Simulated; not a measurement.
# What HF and r²SCAN cost for CH2AlCuGe

CH2AlCuGe has 6 atoms, and is taken here as neutral and with spin multiplicity 1. A run at the r²SCAN-D4/def2-SVP level (105 basis functions) took 2.4 s, on 2 threads of an Arm Neoverse V2. Every run below took under ten seconds.

Neighbour distances include: Cu–Al 2.36 Å, Ge–C 1.83 Å, Al–C 1.95 Å, Cu–H 1.54 Å. Single points, run with an electronic-structure code. Hardware for each run: 2 threads of an Arm Neoverse V2.
- r²SCAN-D4 (def2-SVP, 105 functions; no search from other starts): 2.4 s; energy −3998.50770 hartree
- HF (STO-3G, 52 functions): 4.2 s; energy −3949.50669 hartree

No ratio is drawn from the two times, since the runs differ in settings.

The r²SCAN-D4/def2-SVP run was launched with `dft run input.yaml --threads 2 --pin off --max-ram 4350MiB --events-out events.jsonl --progress --plain --runs-dir runs`.

Each time is the wall time of a single run on a host shared with other jobs, which makes it rough. The program was a development build of December 2026, and later builds may differ in speed. Unless noted, its times include a search for a lower state from other starts. Results belong to these settings; their convergence is not shown here.
